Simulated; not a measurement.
# What PBE and HSE06 cost for Ga36C3N37H9

The system is a slab of composition Ga36C3N37H9. A run at the HSE06-D3(BJ) level (85 atoms, 1×1×1 k mesh) took 3.4 min, on 8 threads of an Intel Xeon Platinum 8259CL (Cascade Lake). Every run below took under five minutes.

Cell: 85 atoms, edges of 9.567, 10.370 and 21.944 Å, angles of 90°. Single points, computed with an electronic-structure code. Settings: a 1×1×1 k mesh; no spin polarisation.
- LDA (plane waves to 420 eV with PAW; also forces): 11 s on 8 threads of an Intel Xeon Platinum 8259CL (Cascade Lake); gap 0.71 eV, largest force 2.882 eV/Å
- PBE (plane waves to 420 eV with PAW; also forces): 9.7 s on 8 threads of an Intel Xeon Platinum 8259CL (Cascade Lake); gap 0.71 eV, largest force 2.419 eV/Å
- r²SCAN (plane waves to 500 eV with PAW; also forces): 41 s on 8 threads of an Intel Xeon Platinum 8259CL (Cascade Lake); gap 0.99 eV, largest force 2.843 eV/Å
- HSE06-D3(BJ) (plane waves to 420 eV with PAW): 3.4 min on 8 threads of an Intel Xeon Platinum 8259CL (Cascade Lake); gap 1.78 eV
- HSE06-D3(BJ) (plane waves to 420 eV with PAW): 19 s on one NVIDIA H100 GPU and 4 threads of an AMD EPYC 7R13 (Zen 3); gap 1.78 eV

No ratio to PBE is drawn for r²SCAN, HSE06-D3(BJ) (CPU) or HSE06-D3(BJ) (GPU), since the runs differ in hardware or settings. The gap is 1.07 eV wider with HSE06-D3(BJ) (CPU) than with PBE. The forces show that the atoms are well away from equilibrium.

The HSE06-D3(BJ) (CPU) run was launched with `dft run input.yaml --threads 8 --pin off --max-ram 15360MiB --backend cpu --events-out ev --progress --plain --runs-dir out`.

Each time is the wall time of a single run on a shared host, where other jobs can slow it. Other jobs may have used the GPU too. The program was a development build of December 2026, and later builds may differ in speed. Gaps lie between the cell's highest filled and lowest empty level on the k mesh. Results belong to these settings; their convergence is not shown here.
